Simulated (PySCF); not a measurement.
What CAM-B3LYP and PBE0 cost for C6H7S2

C6H7S2 (SMILES CCc1ccsc1[S-]) has 15 atoms, and is taken here with a charge of −1 and with spin multiplicity 1. An NMR calculation at the PBE0/pcSseg-1 level (185 basis functions) finished in 38 s in PySCF, on 1 thread of an Intel Xeon Platinum 8488C (Sapphire Rapids).

Neighbour distances: C–S 1.68 to 1.78 Å, C–C 1.36 to 1.53 Å, C–H 1.07 to 1.10 Å. NMR calculations with field gradients, run with PySCF 2.14.0 (with in-house routines). Settings: density fitting. Each run used 1 thread of an Intel Xeon Platinum 8488C (Sapphire Rapids).

Method     Basis                     Mean C shielding (ppm)  Mean H shielding (ppm)  HOMO–LUMO gap (eV)  Wall time  Notes
CAM-B3LYP  6-31G* (134 functions)    101.4                   29.77                   6.80                29 s
PBE0       pcSseg-1 (185 functions)  87.5                    28.96                   4.51                38 s       also a triplet excitation

No ratio is drawn from the two times, since the runs differ in settings.

Each time is the wall time of a single run on a host shared with other jobs, which makes it rough. The results hold for the settings shown, and need not be converged.
